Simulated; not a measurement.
# What r²SCAN and CCSD(T) cost for SiPF2

SiPF2 (SMILES F[Si-]=PF) has 4 atoms, and is taken here with a charge of −1 and with spin multiplicity 1. A run at the CCSD(T)/def2-SVPD level (94 basis functions) needed 3.3 s, on 1 thread of an Intel Xeon 6975P-C (Granite Rapids).

Neighbour distances: Si–P 2.16 Å, P–F 1.72 Å, Si–F 1.72 Å. Single points, computed with an electronic-structure code. Hardware for each run: 1 thread of an Intel Xeon 6975P-C (Granite Rapids).
- PBE0 (def2-TZVPD, 166 functions; also forces): 2.9 s; energy −830.30220 hartree, HOMO–LUMO gap 4.26 eV
- MP2 (def2-TZVPPD, 176 functions; 12 frozen orbitals): 3.3 s; energy −829.49183 hartree, correlation energy −0.76255 hartree
- CCSD(T) (def2-SVPD, 94 functions; 12 frozen orbitals): 3.3 s; energy −828.92287 hartree, correlation energy −0.65377 hartree

No ratio to PBE0/def2-TZVPD is drawn for MP2/def2-TZVPPD or CCSD(T)/def2-SVPD, since the runs differ in settings.

Another geometry was used too. Neighbour distances: Si–P 2.17 Å, P–F 1.72 Å, Si–F 1.70 Å. Single point, run with an electronic-structure code. Settings: def2-SVPD (94 functions); no search from other starts. r²SCAN-D4 took 0.96 s on 1 thread of an Intel Xeon 6975P-C (Granite Rapids). Result: energy −830.15295 hartree, HOMO–LUMO gap 2.88 eV.

The CCSD(T)/def2-SVPD run was launched with `dft run input.yaml --threads 1 --pin off --max-ram 2610MiB --events-out events.jsonl --progress --plain --runs-dir runs`.

Each time is the wall time of a single run on a shared host, where other jobs can slow it. The program was a development build of December 2026, and later builds may differ in speed. Unless noted, its times include a search for a lower state from other starts. The results hold for the settings shown, and need not be converged.
